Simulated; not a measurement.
# C5H4BN at 2 levels of theory: results, times and hardware

C5H4BN (SMILES N#CB1C=CC=C1) has 11 atoms, and is taken here as neutral and with spin multiplicity 3, which need not be its ground state. A run at the CCSD(T)/def2-SVP level (118 basis functions) needed 2.6 min, on 2 threads of an Intel Xeon at 2.5 GHz (Skylake/Cascade Lake).

Neighbour distances: C–N 1.16 Å, C–C 1.39 to 1.44 Å, B–C 1.53 to 1.54 Å, C–H 1.09 Å. Single points, computed with an electronic-structure code. Settings: unrestricted. Each one ran with 2 threads of an Intel Xeon at 2.5 GHz (Skylake/Cascade Lake).

| Method | Basis | Energy (hartree) | Correlation energy (hartree) | Wall time | Notes |
| --- | --- | --- | --- | --- | --- |
| MP2 | def2-TZVPP (273 functions) | −271.85341 | −1.00703 | 92 s | 7 frozen orbitals |
| CCSD(T) | def2-SVP (118 functions) | −271.46131 | −0.91734 | 2.6 min | 7 frozen orbitals |

No ratio is drawn from the two times, since the runs differ in settings.

The CCSD(T)/def2-SVP run was launched with `dft run input.yaml --threads 2 --pin off --max-ram 5220MiB --events-out events.jsonl --progress --plain --runs-dir runs`.

Times are wall-clock times, each measured once on a shared host, where other jobs can slow it. The times of the program are those of a development build of December 2026. Unless noted, its times include a search for a lower state from other starts. The results hold for the settings shown, and need not be converged.
